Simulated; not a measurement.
# How long does RPA@PBE take for CH3ClFOSTa?

CH3ClFOSTa (SMILES C[O][Ta]([F])(=[S])[Cl]) has 9 atoms, and is taken here as neutral and with spin multiplicity 1. A run at the RPA@PBE/def2-TZVPP level (275 basis functions) needed 45 s, on one NVIDIA H100 GPU and 2 threads of an AMD EPYC 7R13 (Zen 3). Every run below took under a minute.

Neighbour distances include: Ta–Cl 2.29 Å, Ta–S 2.16 Å, Ta–F 1.87 Å, Ta–O 1.85 Å. Single points, run with an electronic-structure code. Settings: core potential. Each run used one NVIDIA H100 GPU and 2 threads of an AMD EPYC 7R13 (Zen 3).

| Method | Basis | Energy (hartree) | Correlation energy (hartree) | HOMO–LUMO gap (eV) | Dipole (D) | Wall time | Notes |
| --- | --- | --- | --- | --- | --- | --- | --- |
| BLYP-D4 | def2-TZVPP (275 functions) | −1130.74988 | – | 4.04 | – | 9.1 s |  |
| revPBE-D4 | def2-TZVPP (275 functions) | −1130.63948 | – | 4.10 | – | 10 s |  |
| B97M-V | def2-TZVPP (275 functions) | −1130.51034 | – | 4.56 | – | 6.5 s |  |
| r²SCAN-D3(BJ)-ATM | def2-TZVPD (279 functions) | −1130.65954 | – | – | 3.48 | 17 s | also forces |
| HSE06-D4 | def2-TZVPP (275 functions) | −1130.23435 | – | 5.26 | – | 13 s |  |
| PBE0-D4 | def2-TZVPP (275 functions) | −1130.25996 | – | 6.03 | – | 6.0 s |  |
| r²SCAN0-D4 | def2-TZVPP (275 functions) | −1130.56231 | – | 6.30 | – | 16 s |  |
| B2PLYP | def2-TZVPP (275 functions) | −1130.28349 | – | – | – | 19 s | 13 frozen orbitals |
| MP2 | def2-TZVPP (275 functions) | −1129.14672 | −1.43014 | – | – | 15 s | 13 frozen orbitals |
| RPA@PBE | def2-TZVPP (275 functions) | −1129.79570 | −2.17800 | – | – | 45 s | 13 frozen orbitals |

No ratio to BLYP-D4/def2-TZVPP is drawn for the higher levels, because of different settings or a GPU on a shared host. A busy host probably lengthened several of these runs.

The RPA@PBE/def2-TZVPP run was launched with `dft run in.yaml --threads 2 --pin off --events-out ev --progress --plain --max-ram 32768MiB --backend cuda --devices 0, --max-vram 18GiB`.

Times are wall-clock times, each measured once on a shared host, where other jobs can slow it. Other jobs may have used the GPU too. The times of the program are those of a development build of December 2026. Unless noted, its times include a search for a lower state from other starts. Results belong to these settings; their convergence is not shown here.
